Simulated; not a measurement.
# MoHO: results and run times by method

MoHO has 3 atoms, and is taken here with a charge of +1 and with spin multiplicity 5, which need not be its ground state. A run at the CCSDT(Q)/def2-SVP level (50 basis functions) finished in 2.0 min, on 1 thread of an Arm Neoverse V1. Every run below took under five minutes.

Neighbour distances: Mo–O 1.66 Å, Mo–H 1.74 Å. Single points, computed with an electronic-structure code. Settings: core potential.

| Method | Basis | Energy (hartree) | Correlation energy (hartree) | Wall time | Hardware | Notes |
| --- | --- | --- | --- | --- | --- | --- |
| PBE | def2-TZVPP (101 functions) | −143.57637 | – | 16 s | 1 × NVIDIA H100 + 2 threads, AMD EPYC 7R13 (Zen 3) | unrestricted |
| B97M-V | def2-TZVPP (101 functions) | −143.59603 | – | 9.0 s | 1 × NVIDIA H100 + 2 threads, AMD EPYC 7R13 (Zen 3) | unrestricted |
| r²SCAN | def2-TZVPP (101 functions) | −143.62620 | – | 9.0 s | 1 × NVIDIA H100 + 2 threads, AMD EPYC 7R13 (Zen 3) | unrestricted |
| HF | def2-TZVPP (101 functions) | −142.63771 | – | 14 s | 1 thread, AMD EPYC 7R13 (Zen 3) | unrestricted |
| B3LYP | def2-TZVPP (101 functions) | −143.63733 | – | 14 s | 1 × NVIDIA H100 + 2 threads, AMD EPYC 7R13 (Zen 3) | unrestricted |
| PBE0 | def2-TZVPP (101 functions) | −143.52461 | – | 11 s | 1 × NVIDIA H100 + 2 threads, AMD EPYC 7R13 (Zen 3) | unrestricted |
| ωB97M-V | def2-TZVPP (101 functions) | −143.48722 | – | 13 s | 1 × NVIDIA H100 + 2 threads, AMD EPYC 7R13 (Zen 3) | unrestricted |
| B2PLYP | def2-TZVPP (101 functions) | −143.40173 | – | 4.3 s | 1 × NVIDIA H100 + 2 threads, AMD EPYC 7R13 (Zen 3) | 5 frozen orbitals; unrestricted |
| MP2 | def2-SVP (50 functions) | −142.90618 | −0.41177 | 4.5 s | 1 thread, Arm Neoverse V1 | 1 frozen orbital; restricted open-shell; also forces |
| RPA@PBE | def2-TZVPP (101 functions) | −143.20961 | −0.63810 | 9.0 s | 1 × NVIDIA H100 + 2 threads, AMD EPYC 7R13 (Zen 3) | 5 frozen orbitals; unrestricted |
| CCSD(T) | def2-TZVPP (101 functions) | −143.03318 | −0.42258 | 29 s | 1 × NVIDIA H100 + 2 threads, AMD EPYC 7R13 (Zen 3) | 5 frozen orbitals; restricted open-shell |
| CCSDT(Q) | def2-SVP (50 functions) | −142.83193 | −0.34669 | 2.0 min | 1 thread, Arm Neoverse V1 | 5 frozen orbitals; restricted open-shell |

No ratio to PBE/def2-TZVPP is drawn for the higher levels, because of different hardware or settings or searches for a lower state. Some correlated runs don't start from the lowest Hartree–Fock determinant. ⟨S²⟩ of the unrestricted determinant reaches 6.61, against 6.00 for a pure spin state. The T1 diagnostic reaches 0.063, so coupled cluster is less dependable here than usual.

The CCSDT(Q)/def2-SVP run was launched with `dft run in.yaml --threads 1 --pin off --events-out ev --progress --plain --max-ram 2393MiB`.

Times are wall-clock times, each measured once on a host shared with other jobs, which makes it rough. Other jobs may have used the GPU too. The program was a development build of December 2026, and later builds may differ in speed. Unless noted, its times include a search for a lower state from other starts. The results hold for the settings shown, and need not be converged.
